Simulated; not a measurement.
# Timings for Ni16S: PBE, r²SCAN and more

The system is a slab of composition Ni16S. A run at the r²SCAN level (17 atoms, 7×7×1 k mesh) took 46 s, on one NVIDIA H100 GPU and 4 threads of an AMD EPYC 7R13 (Zen 3). Every run below took under a minute.

Cell: 17 atoms, edges of 4.978, 4.978 and 21.780 Å, angles of 90°. Single points with forces, computed with an electronic-structure code. Settings: a 7×7×1 k mesh; spin-polarised. Each one ran with one NVIDIA H100 GPU and 4 threads of an AMD EPYC 7R13 (Zen 3).

| Method | Basis | Gap (eV) | Largest force (eV/Å) | Net moment (μB) | Wall time |
| --- | --- | --- | --- | --- | --- |
| PBE | PAW, 420 eV | none | 0.527 | 10.00 | 22 s |
| PBEsol | PAW, 420 eV | none | 0.735 | 9.97 | 22 s |
| r²SCAN | PAW, 500 eV | none | 0.680 | 11.79 | 46 s |

No ratio to PBE is drawn for r²SCAN, since the runs differ in settings. The forces show that the atoms are well away from equilibrium.

Each time is the wall time of a single run on a shared host, where other jobs can slow it. Other jobs may have used the GPU too. The times of the program are those of a development build of December 2026. The results hold for the settings shown, and need not be converged.
